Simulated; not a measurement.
# The cost of calculations on CFSTe

CFSTe (SMILES F[c-]1s[te]1) has 4 atoms, and is taken here with a charge of −1 and with spin multiplicity 1. A run at the r²SCAN-D4/def2-SVPD level (105 basis functions) needed 10 s, on 1 thread of an Intel Xeon at 2.5 GHz (Skylake/Cascade Lake).

Neighbour distances: Te–S 2.41 Å, C–Te 2.24 Å, C–S 1.82 Å, C–F 1.44 Å. Single points, computed with an electronic-structure code. Hardware for each run: 1 thread of an Intel Xeon at 2.5 GHz (Skylake/Cascade Lake).

| Method | Basis | Energy (hartree) | Wall time | Notes |
| --- | --- | --- | --- | --- |
| r²SCAN-D4 | def2-SVPD (105 functions) | −803.93968 | 10 s | no search from other starts; core potential |
| HF | STO-3G (46 functions) | −7075.56943 | 2.9 s |  |

No cost ratio is given, since the runs differ in settings. A busy host probably lengthened the runs of r²SCAN-D4/def2-SVPD and HF/STO-3G.

The r²SCAN-D4/def2-SVPD run was launched with `dft run input.yaml --threads 1 --pin off --max-ram 2610MiB --events-out events.jsonl --progress --plain --runs-dir runs`.

Each time is the wall time of a single run on a host shared with other jobs, which makes it rough. The program was a development build of December 2026, and later builds may differ in speed. Unless noted, its times include a search for a lower state from other starts. The results hold for the settings shown, and need not be converged.
